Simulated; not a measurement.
As2P: results and run times by method

As2P has 3 atoms, and is taken here with a charge of +1 and with spin multiplicity 1. A run at the CCSD(T)/def2-TZVPP level (138 basis functions) finished in 4.5 s, on 4 threads of an Arm Neoverse V2, building on an earlier run. Every run below took under ten seconds.

Neighbour distances: As–As 2.46 Å, As–P 2.19 Å. Single points, computed with an electronic-structure code. Settings: no search from other starts; started from an earlier run. Hardware for each run: 4 threads of an Arm Neoverse V2.

Method     Basis                       Energy (hartree)  Correlation energy (hartree)  HOMO–LUMO gap (eV)  Wall time  Notes
PBE-D4     def2-TZVP (133 functions)   −4812.04067       –                             1.80                0.80 s
r²SCAN-D4  def2-TZVP (133 functions)   −4812.80344       –                             2.03                2.1 s
PBE0-D4    def2-TZVP (133 functions)   −4812.18205       –                             3.58                1.4 s
CCSD(T)    def2-TZVPP (138 functions)  −4809.56279       −0.66342                      –                   4.5 s      23 frozen orbitals

No ratio to PBE-D4/def2-TZVP is drawn for r²SCAN-D4/def2-TZVP, PBE0-D4/def2-TZVP or CCSD(T)/def2-TZVPP, because of different settings or a start from an earlier run.

The CCSD(T)/def2-TZVPP run was launched with:
    dft run in.yaml --threads 4 --pin off --events-out ev --progress --plain --max-ram 3916MiB

Times are wall-clock times, each measured once on a shared host, where other jobs can slow it. The times of the program are those of a development build of December 2026. Results belong to these settings; their convergence is not shown here.
